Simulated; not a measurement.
# What HF and r²SCAN cost for C4H10OSSi

C4H10OSSi (SMILES C=C([SiH2]OC)SC) has 17 atoms, and is taken here as neutral and with spin multiplicity 1. A run at the r²SCAN-D4/def2-SVP level (156 basis functions) took 2.0 s, on 2 threads of an Intel Xeon Platinum 8559C (Emerald Rapids). Every run below took under ten seconds.

Neighbour distances include: C–S 1.77 to 1.82 Å, Si–O 1.62 Å, Si–C 1.90 Å, C–O 1.40 Å. Single points, computed with an electronic-structure code. Each run used 2 threads of an Intel Xeon Platinum 8559C (Emerald Rapids).
- r²SCAN-D4 (def2-SVP, 156 functions; no search from other starts): 2.0 s; energy −920.77128 hartree
- HF (STO-3G, 53 functions): 0.28 s; energy −908.05343 hartree

No ratio is drawn from the two times, since the runs differ in settings.

The r²SCAN-D4/def2-SVP run was launched with `dft run input.yaml --threads 2 --pin off --max-ram 5220MiB --events-out events.jsonl --progress --plain --runs-dir runs`.

Each time is the wall time of a single run on a host shared with other jobs, which makes it rough. The program was a development build of December 2026, and later builds may differ in speed. Unless noted, its times include a search for a lower state from other starts. Results belong to these settings; their convergence is not shown here.
